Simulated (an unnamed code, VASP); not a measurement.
What PBE and HSE06 cost for Al3SbP2

The system is a crystal of composition Al3SbP2. A run at the HSE06 level (6 atoms, 4×4×4 k mesh) took 61 s in the unnamed code, on 4 threads of an AMD EPYC 9R45 (Zen 5).

Cell: 6 atoms, space group Imm2, edges of 6.983 Å, angles of 146.5°, 60° and 131.8°, 23.16 Å³ per atom. Single points with forces, stress and bands on a path, computed with the unnamed code. Settings: no spin polarisation. Hardware for each run: 4 threads of an AMD EPYC 9R45 (Zen 5).

Method  Basis        k mesh  Gap (eV)  Pressure (GPa)  Largest force (eV/Å)  Wall time
PBE     PAW, 420 eV  8×8×8   0.75      1.3             0.061                 4.7 s
r²SCAN  PAW, 500 eV  8×8×8   1.02      0.0             0.003                 6.6 s
HSE06   PAW, 420 eV  4×4×4   1.33      −0.2            0.017                 61 s
PBE0    PAW, 420 eV  4×4×4   1.99      −0.3            0.019                 61 s

No ratio to PBE is drawn for r²SCAN, HSE06 or PBE0, since the runs differ in settings.

The cell is the same as above. Single points with forces and stress, computed with VASP 6.6.1. Settings: no spin polarisation.

Method  Basis                    k mesh  Gap (eV)  Pressure (GPa)  Largest force (eV/Å)  Notes
PBE     PAW (Al, P, Sb), 500 eV  8×8×8   0.74      1.3             0.104
r²SCAN  PAW (Al, P, Sb), 550 eV  5×5×5   1.14      −0.1            0.050
HSE06   PAW (Al, P, Sb), 400 eV  4×4×4   1.36      −0.5            0.053                 also fields on a grid

Starting cell: 6 atoms, space group Imm2, edges of 7.024 Å, angles of 146.5°, 60° and 131.8°, 23.57 Å³ per atom. Relaxation of cell and atoms, computed with the unnamed code. Settings: plane waves to 500 eV with PAW; an 8×8×8 k mesh; no spin polarisation. r²SCAN took 21 s on 4 threads of an AMD EPYC 9R45 (Zen 5). Result: relaxed volume 23.16 Å³/atom, gap 1.02 eV.

The HSE06 (unnamed code) run was launched with:
    dft run input.yaml --threads 4 --pin off --max-ram 6451MiB --backend cpu --events-out ev --progress --plain --runs-dir out

Times are wall-clock times, each measured once on a host shared with other jobs, which makes it rough. The times of the unnamed code are those of a development build of December 2026. Gaps are read on the k mesh, which can miss the band edges. Results belong to these settings; their convergence is not shown here.
